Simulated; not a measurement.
# How long does HSE06 take for ScCuO2?

The system is a crystal of composition ScCuO2. A run at the HSE06 level (8 atoms, 6×6×6 k mesh) took 4.8 min, on one NVIDIA H100 GPU and 2 threads of an AMD EPYC 7R13 (Zen 3).

Cell: 8 atoms, space group I4_1/amd, edges of 5.954 Å, angles of 139.3°, 139.3° and 58.9°, 11.12 Å³ per atom. Single points with forces, stress and bands on a path, computed with an electronic-structure code. Settings: no spin polarisation.

| Method | Basis | k mesh | Gap (eV) | Pressure (GPa) | Largest force (eV/Å) | Wall time | Hardware | Notes |
| --- | --- | --- | --- | --- | --- | --- | --- | --- |
| PBE | PAW, 420 eV | 8×8×8 | 0.07 | 4.1 | 0.021 | 8.8 s | 2 threads, AMD EPYC 7R13 (Zen 3) |  |
| r²SCAN | PAW, 500 eV | 8×8×8 | 0.39 | 0.0 | 0.001 | 13 s | 2 threads, AMD EPYC 7R13 (Zen 3) |  |
| HSE06 | PAW, 420 eV | 6×6×6 | 1.77 | 0.5 | 0.070 | 4.8 min | 1 × NVIDIA H100 + 2 threads, AMD EPYC 7R13 (Zen 3) | also fields on a grid |

No ratio to PBE is drawn for r²SCAN or HSE06, since the runs differ in hardware or settings.

Starting cell: 8 atoms, space group I4_1/amd, edges of 5.952 Å, angles of 139.6°, 139.6° and 58.4°, 10.96 Å³ per atom. Relaxation of cell and atoms, computed with an electronic-structure code. Settings: plane waves to 500 eV with PAW; an 8×8×8 k mesh; no spin polarisation. r²SCAN+rVV10 took 36 s on 4 threads of an Intel Xeon 6975P-C (Granite Rapids). Result: relaxed volume 11.01 Å³/atom, gap 0.37 eV.

The r²SCAN+rVV10 run was launched with `dft run input.yaml --threads 4 --pin off --max-ram 4608MiB --backend cpu --events-out ev --progress --plain --runs-dir out`.

Each time is the wall time of a single run on a host shared with other jobs, which makes it rough. Other jobs may have used the GPU too. The program was a development build of December 2026, and later builds may differ in speed. Gaps are read on the k mesh, which can miss the band edges. Results belong to these settings; their convergence is not shown here.
